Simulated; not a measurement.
# What PBE and PBE0 cost for CBSe

CBSe (SMILES [B]=C=[Se]) has 3 atoms, and is taken here as neutral and with spin multiplicity 2. A geometry optimisation at the PBE0-D4/def2-SVP level (60 basis functions) took 2.4 min, on 1 thread of an Arm Neoverse V1. Every run below took under five minutes.

Neighbour distances at the start: C–Se 1.72 Å, B–C 1.43 Å. Geometry optimisations, computed with an electronic-structure code. Settings: unrestricted. Each one ran with 1 thread of an Arm Neoverse V1.

| Method | Basis | Energy (hartree) | Correlation energy (hartree) | Dipole (D) | Wall time |
| --- | --- | --- | --- | --- | --- |
| PBE-D4 | def2-SVP (60 functions) | −2463.54158 | – | 1.20 | 58 s |
| PBE0-D4 | def2-SVP (60 functions) | −2463.61488 | – | 0.08 | 2.4 min |
| MP2 | def2-TZVP | −2462.69619 | −0.44442 | – | 4.6 min |

No ratio to PBE-D4/def2-SVP is drawn for PBE0-D4/def2-SVP or MP2/def2-TZVP, because of different settings or possibly different numbers of steps. ⟨S²⟩ of the unrestricted determinant reaches 1.84, against 0.75 for a pure spin state.

The PBE0-D4/def2-SVP run was launched with `dft run input.yaml --threads 1 --pin off --max-ram 2560MiB --backend cpu --events-out ev --progress --plain --runs-dir out`.

Each time is the wall time of a single run on a shared host, where other jobs can slow it. The times of the program are those of a development build of December 2026. Unless noted, its times include a search for a lower state from other starts. The results hold for the settings shown, and need not be converged.
